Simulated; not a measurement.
# Timings for BSiH7SeO: HF and r²SCAN

BSiH7SeO (SMILES O[SiH2][BH2-][SeH2+]) has 11 atoms, and is taken here as neutral and with spin multiplicity 1. A run at the r²SCAN-D4/def2-SVP level (113 basis functions) needed 2.1 s, on 2 threads of an Arm Neoverse V1.

Neighbour distances include: B–Se 2.13 Å, Si–O 1.69 Å, B–Si 1.98 Å, Se–H 1.45 to 1.48 Å. Single points, run with an electronic-structure code. Each run used 2 threads of an Arm Neoverse V1.

| Method | Basis | Energy (hartree) | Wall time | Notes |
| --- | --- | --- | --- | --- |
| r²SCAN-D4 | def2-SVP (113 functions) | −2794.77711 | 2.1 s | no search from other starts |
| HF | STO-3G (44 functions) | −2761.40843 | 0.22 s |  |

No ratio is drawn from the two times, since the runs differ in settings.

The r²SCAN-D4/def2-SVP run was launched with `dft run input.yaml --threads 2 --pin off --max-ram 4350MiB --events-out events.jsonl --progress --plain --runs-dir runs`.

Times are wall-clock times, each measured once on a host shared with other jobs, which makes it rough. The program was a development build of December 2026, and later builds may differ in speed. Unless noted, its times include a search for a lower state from other starts. Results belong to these settings; their convergence is not shown here.
